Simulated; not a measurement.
# What PBEsol and HSE06 cost for Cs8InPb7Cl24

The system is a supercell of composition Cs8InPb7Cl24 with a charge of +1 per cell. A run at the HSE06 level (40 atoms, 1×1×1 shifted k mesh) took 57 s, on one NVIDIA H100 GPU and 2 threads of an AMD EPYC 7R13 (Zen 3).

Cell: 40 atoms, edges of 11.234 Å, angles of 90°, 35.45 Å³ per atom. Single point with forces, populations, fields on a grid and analysis of states, run with an electronic-structure code. Settings: plane waves to 420 eV with PAW; a 1×1×1 shifted k mesh; no spin polarisation; symmetry off. HSE06 took 57 s on one NVIDIA H100 GPU and 2 threads of an AMD EPYC 7R13 (Zen 3). Result: gap 2.82 eV, largest force 0.074 eV/Å.

Starting cell: 40 atoms, edges of 11.234 Å, angles of 90°, 35.45 Å³ per atom. Its atoms' positions may differ from those above. Relaxation of the atoms, computed with an electronic-structure code. Further output: populations. Settings: plane waves to 420 eV with PAW; a 1×1×1 shifted k mesh; no spin polarisation; symmetry off. PBEsol took 23 s on one NVIDIA H100 GPU and 2 threads of an AMD EPYC 7R13 (Zen 3). Result: gap 1.90 eV.

The HSE06 run was launched with `dft run in.yaml --threads 2 --pin off --max-ram 20900MiB --runs-dir r --events-out ev --progress --plain --backend cuda --devices 0, --max-vram 18GiB`.

Times are wall-clock times, each measured once on a host shared with other jobs, which makes it rough. Other jobs may have used the GPU too. The program was a development build of December 2026, and later builds may differ in speed. Gaps lie between the cell's highest filled and lowest empty level on the k mesh. Results belong to these settings; their convergence is not shown here.
